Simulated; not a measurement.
# How long does HSE06 take for LiBa8Zr7O24?

The system is a supercell of composition LiBa8Zr7O24 with a charge of −2 per cell. A run at the HSE06 level (40 atoms, 1×1×1 shifted k mesh) took 15 s, on one NVIDIA GB200 GPU and 8 threads of an Arm Neoverse V2. Every run below took under a minute.

Cell: 40 atoms, edges of 8.362 Å, angles of 90°, 14.62 Å³ per atom. Single point with forces, populations and analysis of states, run with an electronic-structure code. Settings: plane waves to 420 eV with PAW; a 1×1×1 shifted k mesh; spin-polarised; symmetry off. HSE06 took 15 s on one NVIDIA GB200 GPU and 8 threads of an Arm Neoverse V2. Result: gap 0.68 eV, largest force 0.155 eV/Å, net moment 1.00 μB.

Starting cell: 40 atoms, edges of 8.362 Å, angles of 90°, 14.62 Å³ per atom. Its atoms' positions may differ from those above. Relaxation of the atoms, run with an electronic-structure code. Further output: populations. Settings: plane waves to 420 eV with PAW; a 1×1×1 shifted k mesh; no spin polarisation; symmetry off. PBEsol took 21 s on one NVIDIA H100 GPU and 4 threads of an AMD EPYC 7R13 (Zen 3). Result: no gap.

The HSE06 run was launched with `dft run in.yaml --threads 8 --pin off --max-ram 118750MiB --runs-dir r --events-out ev --progress --plain --backend cuda --devices 0, --max-vram 170GiB`.

Each time is the wall time of a single run on a shared host, where other jobs can slow it. Other jobs may have used the GPU too. The times of the program are those of a development build of December 2026. With spin, its times can include a search for a lower state. Gaps lie between the cell's highest filled and lowest empty level on the k mesh. The 1×1×1 mesh is coarse, and a denser one would cost more. Results belong to these settings; their convergence is not shown here.
